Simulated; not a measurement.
# What PBE and CCSD(T) cost for AgBr2

AgBr2 has 3 atoms, and is taken here with a charge of −1 and with spin multiplicity 1. A run at the CCSD(T)/def2-TZVPPD level (170 basis functions) needed 34 s, on 4 threads of an Arm Neoverse V1, building on an earlier run.

Neighbour distances: Ag–Br 2.47 Å. Single points, computed with an electronic-structure code. Settings: no search from other starts. Each run used 4 threads of an Arm Neoverse V1.

| Method | Basis | Energy (hartree) | Correlation energy (hartree) | HOMO–LUMO gap (eV) | Wall time | Notes |
| --- | --- | --- | --- | --- | --- | --- |
| LDA | def2-TZVPD (154 functions) | −5288.15442 | – | 4.02 | 0.90 s | core potential; started from an earlier run |
| PBE-D4 | def2-TZVPD (154 functions) | −5294.76256 | – | 4.05 | 2.1 s | core potential; started from an earlier run |
| r²SCAN-D4 | def2-TZVPD (154 functions) | −5295.54431 | – | 4.65 | 3.6 s | core potential; started from an earlier run |
| HF | STO-3G (63 functions) | −10235.97221 | – | 11.62 | 0.40 s |  |
| CAM-B3LYP-D4 | def2-TZVPD (154 functions) | −5295.74752 | – | 7.80 | 2.8 s | core potential; started from an earlier run |
| HSE06-D4 | def2-TZVPD (154 functions) | −5294.93123 | – | 5.24 | 2.9 s | core potential; started from an earlier run |
| PBE0-D4 | def2-TZVPD (154 functions) | −5294.92344 | – | 5.95 | 3.8 s | core potential; started from an earlier run; also forces |
| PBE-QIDH | def2-TZVPD (154 functions) | −5294.18063 | – | – | 3.9 s | 18 frozen orbitals; core potential; started from an earlier run |
| MP2 | def2-TZVPD (154 functions) | −5292.20260 | −1.04793 | – | 1.8 s | 18 frozen orbitals; core potential; started from an earlier run |
| RPA@PBE | def2-TZVPD (154 functions) | −5292.55276 | −1.45189 | – | 3.1 s | 18 frozen orbitals; core potential; started from an earlier run |
| CCSD(T) | def2-TZVPPD (170 functions) | −5292.41030 | −1.25495 | – | 34 s | 18 frozen orbitals; core potential; started from an earlier run |

No ratio to PBE-D4/def2-TZVPD is drawn for the higher levels, because of different settings or a start from an earlier run. The highest filled level lies above zero in at least one run, where the extra charge is then held only by the finite basis.

Neighbour distances at the start: Ag–Br 2.49 Å. Geometry optimisations, computed with an electronic-structure code. Settings: core potential.

| Method | Basis | Energy (hartree) | Wall time | Hardware | Notes |
| --- | --- | --- | --- | --- | --- |
| LDA | def2-SVPD (116 functions) | −5287.49688 | 15 s | 2 threads, AMD EPYC (Zen 3) |  |
| r²SCAN-D4 | def2-TZVPPD (170 functions) | −5295.54519 | 9.3 s | 4 threads, AMD EPYC 7R13 (Zen 3) |  |
| PBE0-D4 | def2-TZVPPD (170 functions) | −5294.92425 | 7.1 s | 4 threads, Intel Xeon 6975P-C (Granite Rapids) |  |
| B2PLYP | def2-TZVPPD (170 functions) | −5294.67262 | 26 s | 4 threads, Intel Xeon Platinum 8488C (Sapphire Rapids) | 18 frozen orbitals |

No ratio to LDA/def2-SVPD is drawn for r²SCAN-D4/def2-TZVPPD, PBE0-D4/def2-TZVPPD or B2PLYP/def2-TZVPPD, since the runs differ in hardware and settings.

The CCSD(T)/def2-TZVPPD run was launched with `dft run in.yaml --threads 4 --pin off --events-out ev --progress --plain --max-ram 3916MiB`.

Times are wall-clock times, each measured once on a shared host, where other jobs can slow it. The times of the program are those of a development build of December 2026. Unless noted, its times include a search for a lower state from other starts. Results belong to these settings; their convergence is not shown here.
